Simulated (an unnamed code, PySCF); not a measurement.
# Timings for CH5Si: CCSD(T) and more

CH5Si has 7 atoms, and is taken here with a charge of −1 and with spin multiplicity 3, which need not be its ground state. A run at the CCSD(T)/ma-def2-TZVP level (106 basis functions) finished in 2.4 min in PySCF, on 1 thread of an Arm Neoverse V1.

Neighbour distances: Si–C 1.88 Å, Si–H 1.50 Å, C–H 1.10 Å. Single points, run with PySCF 2.14.0 (with in-house routines). Settings: ma-def2-TZVP (106 functions); unrestricted. Each one ran with 1 thread of an Arm Neoverse V1.
- HF (density fitting): 0.88 s; energy −329.65370 hartree
- B3LYP-D3(BJ) (density fitting): 3.1 s; energy −330.58999 hartree
- MP2 (6 frozen orbitals): 3.8 s; energy −329.93859 hartree, correlation energy −0.28492 hartree
- CCSD(T) (6 frozen orbitals): 2.4 min; energy −329.98899 hartree, correlation energy −0.33532 hartree

At the same numerical settings on the same kind of machine, CCSD(T) took about 38 times as long as MP2. The highest filled level lies above zero in at least one run, where the extra charge is then held only by the finite basis. MP2 gives 85 % of the correlation energy of CCSD(T). The T1 diagnostic reaches 0.047, so coupled cluster is less dependable here than usual.

Another geometry was used too. Neighbour distances: Si–C 1.90 Å, Si–H 1.47 Å, C–H 1.09 to 1.10 Å. Single point, computed with the unnamed code. Settings: def2-SVPD (84 functions); unrestricted; no search from other starts. r²SCAN-D4 result: energy −330.31551 hartree.

The r²SCAN-D4/def2-SVPD run was launched with `dft run input.yaml --threads 2 --pin off --max-ram 4350MiB --events-out events.jsonl --progress --plain --runs-dir runs`.

Times are wall-clock times, each measured once on a shared host, where other jobs can slow it. The unnamed code was a development build of December 2026. Results belong to these settings; their convergence is not shown here.
